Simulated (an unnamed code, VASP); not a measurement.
# The cost of calculations on SrIBr

The system is a slab of composition SrIBr. A run at the HSE06 level (3 atoms, 6×6×1 k mesh) needed 3.2 min in the unnamed code, on 4 threads of an Arm Neoverse V2.

Cell: 3 atoms, edges of 4.473, 4.473 and 31.967 Å, angles of 90°, 90° and 120°. Single points with forces, stress and bands on a path, run with the unnamed code. Settings: a 6×6×1 k mesh; no spin polarisation. Hardware for each run: 4 threads of an Arm Neoverse V2.

| Method | Basis | Gap (eV) | Largest force (eV/Å) | Wall time | Notes |
| --- | --- | --- | --- | --- | --- |
| PBE | PAW, 420 eV | 3.70 | 0.039 | 6.2 s |  |
| r²SCAN | PAW, 500 eV | 4.07 | 0.001 | 9.8 s | also fields on a grid |
| HSE06 | PAW, 420 eV | 4.65 | 0.050 | 3.2 min | also fields on a grid |
| PBE0 | PAW, 420 eV | 5.36 | 0.050 | 3.2 min | also fields on a grid |

No ratio to PBE is drawn for r²SCAN, HSE06 or PBE0, since the runs differ in settings. From PBE to HSE06 the gap goes from 3.70 to 4.65 eV.

The cell is the same as above. Single points with forces and stress, run with VASP 6.6.1. Settings: a 6×6×1 k mesh; no spin polarisation. Each run used 1 MPI rank on an Intel Xeon.

| Method | Basis | Gap (eV) | Largest force (eV/Å) |
| --- | --- | --- | --- |
| PBE | PAW (Br, I, Sr_sv), 400 eV | 3.69 | 0.054 |
| r²SCAN | PAW (Br, I, Sr_sv), 440 eV | 4.05 | 0.016 |
| HSE06 | PAW (Br, I, Sr_sv), 400 eV | 4.65 | 0.043 |

From PBE to HSE06 the gap goes from 3.69 to 4.65 eV.

The starting cell is the same as above. Relaxation of the atoms and part of the cell, run with the unnamed code. Settings: plane waves to 420 eV with PAW; a 6×6×1 k mesh; no spin polarisation. HSE06 took 8.5 min on 4 threads of an Arm Neoverse V2. Result: gap 4.70 eV.

Another structure of this composition, at the start: 3 atoms, edges of 4.500, 4.500 and 31.967 Å, angles of 90°, 90° and 120°. Relaxations of the atoms and part of the cell, run with the unnamed code. Further output: fields on a grid. Settings: a 6×6×1 k mesh; no spin polarisation. Each run used 4 threads of an Arm Neoverse V2.

| Method | Basis | Gap (eV) | Wall time |
| --- | --- | --- | --- |
| LDA | PAW, 420 eV | 3.36 | 14 s |
| r²SCAN | PAW, 500 eV | 4.07 | 44 s |

No ratio is drawn from the two times, since the runs differ in settings.

The HSE06 (unnamed code, single point) run was launched with `dft run input.yaml --threads 4 --pin off --max-ram 5529MiB --backend cpu --events-out ev --progress --plain --runs-dir out`.

Times are wall-clock times, each measured once on a shared host, where other jobs can slow it. The times of the unnamed code are those of a development build of December 2026. Gaps lie between the cell's highest filled and lowest empty level on the k mesh. The results hold for the settings shown, and need not be converged.
